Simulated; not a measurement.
C4H3ClO2Se: results and run times by method

C4H3ClO2Se (SMILES Cc1oc(=O)[se]c1Cl) has 11 atoms, and is taken here as neutral and with spin multiplicity 1. A run at the CCSD(T)/def2-SVP level (149 basis functions) took 56 s, on 4 threads of an Arm Neoverse V1. Every run below took under a minute.

Neighbour distances include: C–Se 1.91 to 1.95 Å, C–Cl 1.72 Å, C–O 1.19 to 1.38 Å, C–C 1.35 to 1.49 Å. Single points, computed with an electronic-structure code. Hardware for each run: 4 threads of an Arm Neoverse V1.

Method   Basis                       Energy (hartree)  Correlation energy (hartree)  HOMO–LUMO gap (eV)  Dipole (D)  Wall time  Notes
PBE0     def2-SVPD (218 functions)   −3165.01914       –                             5.68                3.08        8.4 s      also forces
MP2      def2-TZVPP (318 functions)  −3163.94874       −1.55315                      –                   –           12 s       20 frozen orbitals
CCSD(T)  def2-SVP (149 functions)    −3162.91318       −1.33268                      –                   –           56 s       20 frozen orbitals

No ratio to PBE0/def2-SVPD is drawn for MP2/def2-TZVPP or CCSD(T)/def2-SVP, since the runs differ in settings.

Another geometry was used too. Neighbour distances include: C–Se 1.91 to 1.95 Å, C–Cl 1.70 Å, C–O 1.19 to 1.37 Å, C–C 1.34 to 1.49 Å. Single point, computed with an electronic-structure code. Settings: def2-SVP (149 functions); no search from other starts. r²SCAN-D4 took 2.5 s on 4 threads of an Arm Neoverse V1. Result: energy −3165.56824 hartree.

The CCSD(T)/def2-SVP run was launched with:
    dft run input.yaml --threads 4 --pin off --max-ram 7830MiB --events-out events.jsonl --progress --plain --runs-dir runs

Each time is the wall time of a single run on a shared host, where other jobs can slow it. The program was a development build of December 2026, and later builds may differ in speed. Unless noted, its times include a search for a lower state from other starts. The results hold for the settings shown, and need not be converged.
